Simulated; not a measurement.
# C3H2: results and run times by method

C3H2 (SMILES [C]#C[CH2-]) has 5 atoms, and is taken here with a charge of −1 and with spin multiplicity 2. A run at the CCSD(T)/def2-SVPD level (76 basis functions) took 16 s, on 1 thread of an Intel Xeon at 2.5 GHz (Skylake/Cascade Lake). Every run below took under a minute.

Neighbour distances: C–C 1.27 to 1.37 Å, C–H 1.10 Å. Single points, run with an electronic-structure code. Settings: unrestricted. Hardware for each run: 1 thread of an Intel Xeon at 2.5 GHz (Skylake/Cascade Lake).

| Method | Basis | Energy (hartree) | Correlation energy (hartree) | Wall time | Notes |
| --- | --- | --- | --- | --- | --- |
| PBE0 | def2-TZVPD (129 functions) | −115.29120 | – | 6.9 s | also forces |
| MP2 | def2-TZVPPD (145 functions) | −115.12380 | −0.44096 | 21 s | 3 frozen orbitals |
| CCSD(T) | def2-SVPD (76 functions) | −114.98219 | −0.42838 | 16 s | 3 frozen orbitals |

No ratio to PBE0/def2-TZVPD is drawn for MP2/def2-TZVPPD or CCSD(T)/def2-SVPD, since the runs differ in settings. The highest filled level lies above zero in at least one run, where the extra charge is then held only by the finite basis. ⟨S²⟩ of the unrestricted determinant reaches 0.92, against 0.75 for a pure spin state.

Another geometry was used too. Neighbour distances: C–C 1.26 to 1.37 Å, C–H 1.10 Å. Single point, run with an electronic-structure code. Settings: def2-SVPD (76 functions); unrestricted; no search from other starts. r²SCAN-D4 took 3.6 s on 1 thread of an Intel Xeon at 2.5 GHz (Skylake/Cascade Lake). Result: energy −115.24038 hartree.

The CCSD(T)/def2-SVPD run was launched with `dft run input.yaml --threads 1 --pin off --max-ram 2610MiB --events-out events.jsonl --progress --plain --runs-dir runs`.

Times are wall-clock times, each measured once on a host shared with other jobs, which makes it rough. The times of the program are those of a development build of December 2026. Unless noted, its times include a search for a lower state from other starts. Results belong to these settings; their convergence is not shown here.
